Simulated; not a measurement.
CH7AsSi: results and run times by method

CH7AsSi (SMILES C[SiH2][AsH2]) has 10 atoms, and is taken here as neutral and with spin multiplicity 3, which need not be its ground state. A run at the PBE-QIDH/aug-cc-pVDZ level (149 basis functions) finished in 37 s, on 2 threads of an Arm Neoverse V2. Every run below took under a minute.

Neighbour distances include: Si–As 2.37 Å, Si–C 1.87 Å, As–H 1.52 Å, Si–H 1.49 Å. Single points, run with an electronic-structure code. Settings: unrestricted. Each one ran with 2 threads of an Arm Neoverse V2.

Method    Basis                        Energy (hartree)  Correlation energy (hartree)  Wall time  Notes
PBE-QIDH  aug-cc-pVDZ (149 functions)  −2566.53858       –                             37 s       15 frozen orbitals; density fitting; also forces
RPA@PBE   6-31G (63 functions)         −2564.97862       −0.57338                      3.8 s      15 frozen orbitals

No cost ratio is given, since the runs differ in settings.

Another geometry was used too. Neighbour distances include: Si–As 2.38 Å, Si–C 1.88 Å, As–H 1.53 Å, Si–H 1.50 Å. Single point, run with an electronic-structure code. Settings: def2-TZVPD (197 functions); unrestricted. PBE0 took 39 s on 2 threads of an Arm Neoverse V1. Result: energy −2567.07523 hartree.

The PBE-QIDH/aug-cc-pVDZ run was launched with:
    dft run in.yaml --threads 2 --pin off --events-out ev --progress --plain --max-ram 4352MiB

Times are wall-clock times, each measured once on a host shared with other jobs, which makes it rough. The times of the program are those of a development build of December 2026. Unless noted, its times include a search for a lower state from other starts. Results belong to these settings; their convergence is not shown here.
